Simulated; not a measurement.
# Timings for Sn12H6O20Cl12: PBE, PBE0 and more

Sn12H6O20Cl12 has 50 atoms, and is taken here with a charge of +3 and with spin multiplicity 2. A run at the PBE0-D4/def2-SVP level (838 basis functions) finished in 2.3 min, on one NVIDIA H100 GPU and 11 threads of an AMD EPYC 7R13 (Zen 3).

Neighbour distances: Sn–Sn 3.25 to 3.35 Å, Sn–Cl 2.29 to 2.31 Å, Sn–O 2.05 to 2.11 Å, O–H 0.97 Å. Single points, computed with an electronic-structure code. Settings: def2-SVP (838 functions); unrestricted; no search from other starts; density fitting; core potential. Hardware for each run: one NVIDIA H100 GPU and 11 threads of an AMD EPYC 7R13 (Zen 3).
- BLYP-D4 (started from an earlier run): 43 s; energy −9598.96965 hartree
- PBE-D4 (started from an earlier run): 44 s; energy −9595.95605 hartree
- PBE0-D4: 2.3 min; energy −9596.40519 hartree

No ratio to PBE-D4 is drawn for PBE0-D4, since the runs differ in settings.

The PBE0-D4 run was launched with `dft run in.yaml --threads 11 --pin off --events-out ev --progress --plain --max-ram 174080MiB --backend cuda --devices 0, --max-vram 75GiB`.

Each time is the wall time of a single run on a shared host, where other jobs can slow it. The times of the program are those of a development build of December 2026. The results hold for the settings shown, and need not be converged.
